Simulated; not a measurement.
# Timings for Pt16F: PBE and r²SCAN

The system is a supercell of composition Pt16F. A run at the r²SCAN level (17 atoms, 3×3×3 k mesh) finished in 7.2 s, on one NVIDIA H100 GPU and 2 threads of an AMD EPYC 7R13 (Zen 3). Every run below took under a minute.

Cell: 17 atoms, edges of 6.875 Å, angles of 109.5°, 14.72 Å³ per atom. Single points with forces, run with an electronic-structure code. Settings: no spin polarisation. Each run used one NVIDIA H100 GPU and 2 threads of an AMD EPYC 7R13 (Zen 3).
- PBE (plane waves to 420 eV with PAW (an earlier set); 6×6×6 mesh): 27 s; no gap, largest force 0.144 eV/Å
- r²SCAN (plane waves to 500 eV with PAW (an earlier set); 3×3×3 mesh): 7.2 s; no gap, largest force 0.094 eV/Å

No cost ratio is given, since the runs differ in settings.

Each time is the wall time of a single run on a host shared with other jobs, which makes it rough. Other jobs may have used the GPU too. The program was a development build of December 2026, and later builds may differ in speed. Results belong to these settings; their convergence is not shown here.
